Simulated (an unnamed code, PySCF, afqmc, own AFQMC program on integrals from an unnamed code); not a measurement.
How long does full CI take for BH2?

BH2 has 3 atoms, and is taken here with a charge of +1 and with spin multiplicity 3, which need not be its ground state. A run at the full CI/cc-pVTZ level (58 basis functions) took 6.0 s in the unnamed code, on 1 thread of an Intel Xeon Platinum 8259CL (Cascade Lake).

Neighbour distances: B–H 1.29 Å. The geometry need not be a minimum. Single points, computed with the unnamed code.

Method          Basis                       Energy (hartree)  Correlation energy (hartree)  Wall time  Hardware                                             Notes
PBE             cc-pVTZ (58 functions)      −25.43809         –                             0.57 s     1 thread, Intel Xeon Platinum 8259CL (Cascade Lake)  unrestricted
B97M-V          cc-pVTZ (58 functions)      −25.49205         –                             1.8 s      1 thread, Intel Xeon Platinum 8259CL (Cascade Lake)  unrestricted
r²SCAN          cc-pVTZ (58 functions)      −25.47390         –                             1.2 s      1 thread, Intel Xeon Platinum 8259CL (Cascade Lake)  unrestricted; also forces
HF              cc-pVTZ (58 functions)      −25.34150         –                             0.18 s     1 thread, Intel Xeon Platinum 8259CL (Cascade Lake)  unrestricted
B3LYP           cc-pVTZ (58 functions)      −25.49147         –                             0.69 s     1 thread, Intel Xeon Platinum 8259CL (Cascade Lake)  unrestricted
PBE0            cc-pVTZ (58 functions)      −25.44710         –                             0.66 s     1 thread, Intel Xeon Platinum 8259CL (Cascade Lake)  unrestricted; also forces
r²SCAN0         cc-pVTZ (58 functions)      −25.47225         –                             0.99 s     1 thread, Intel Xeon Platinum 8259CL (Cascade Lake)  unrestricted
B2PLYP          cc-pVTZ (58 functions)      −25.45553         –                             0.75 s     1 thread, Intel Xeon Platinum 8259CL (Cascade Lake)  1 frozen orbital; unrestricted
MP2             6-31G (13 functions)        −25.34107         −0.02817                      0.09 s     1 thread, Arm Neoverse V1                            no frozen orbitals; unrestricted; also forces
RPA@PBE         cc-pVTZ (58 functions)      −25.48549         −0.15010                      0.69 s     1 thread, Intel Xeon Platinum 8259CL (Cascade Lake)  1 frozen orbital; unrestricted
SC-NEVPT2(4,4)  cc-pVTZ (58 functions)      −25.39491         –                             1.7 s      1 thread, Intel Xeon Platinum 8259CL (Cascade Lake)  frozen core; restricted open-shell
CCSD(T)         cc-pVTZ (58 functions)      −25.41135         −0.06984                      3.1 s      1 thread, Intel Xeon Platinum 8259CL (Cascade Lake)  1 frozen orbital; unrestricted; also forces
CCSD(T)         cc-pVQZ (115 functions)     −25.41594         −0.07280                      4.4 s      1 × NVIDIA H100 + 2 threads, AMD EPYC 7R13 (Zen 3)   1 frozen orbital; unrestricted; also forces
CCSD(T)         def2-QZVPP (117 functions)  −25.41602         −0.07263                      1.7 s      4 threads, Arm Neoverse V2                           1 frozen orbital; unrestricted
CCSDT           pcseg-2 (58 functions)      −25.40908         −0.06926                      8.0 s      1 thread, Arm Neoverse V1                            1 frozen orbital; unrestricted; no search from other starts
CCSDT(Q)        cc-pVTZ (58 functions)      −25.41177         −0.07026                      12 s       1 thread, Intel Xeon Platinum 8259CL (Cascade Lake)  1 frozen orbital; unrestricted
full CI         cc-pVTZ (58 functions)      −25.41176         –                             6.0 s      1 thread, Intel Xeon Platinum 8259CL (Cascade Lake)  1 frozen orbital; restricted open-shell

No ratio to PBE/cc-pVTZ is drawn for the higher levels, because of different hardware or settings or searches for a lower state. CCSDT(Q)/cc-pVTZ lies 0.42 millihartree below CCSD(T)/cc-pVTZ.

Another geometry was used too. Neighbour distances: B–H 1.19 Å. Single point, run with afqmc (an in-house AFQMC program). Settings: cc-pVDZ (24 functions); unrestricted; 4 correlated electrons; integrals made beforehand. AFQMC/HF (phaseless, with the HF trial state; statistical error 0.31 millihartree) result: energy −25.34181 hartree.

Another geometry was used too. Neighbour distances: B–H 1.20 Å. Single points, run with PySCF 2.14.0 (with in-house routines). Settings: unrestricted. Each one ran with 1 thread of an Arm Neoverse V1.

Method       Basis                        Energy (hartree)  Correlation energy (hartree)  Notes
HF           aug-cc-pVTZ (92 functions)   −25.29147         –                             density fitting
PBE0-D3(BJ)  ma-def2-TZVP (47 functions)  −25.39985         –                             density fitting
MP2          aug-cc-pVTZ (92 functions)   −25.34614         −0.05466                      1 frozen orbital
CCSD(T)      aug-cc-pVTZ (92 functions)   −25.36548         −0.07400                      1 frozen orbital

No ratio to HF/aug-cc-pVTZ is drawn for PBE0-D3(BJ)/ma-def2-TZVP, MP2/aug-cc-pVTZ or CCSD(T)/aug-cc-pVTZ, since the runs differ in settings. MP2/aug-cc-pVTZ gives 74 % of the correlation energy of CCSD(T)/aug-cc-pVTZ.

The full CI/cc-pVTZ run was launched with:
    dft run in.yaml --threads 1 --pin off --events-out ev --progress --plain --max-ram 2393MiB

Times are wall-clock times, each measured once on a shared host, where other jobs can slow it. Other jobs may have used the GPU too. The times of the unnamed code are those of a development build of December 2026. Unless noted, its times include a search for a lower state from other starts. Results belong to these settings; their convergence is not shown here.
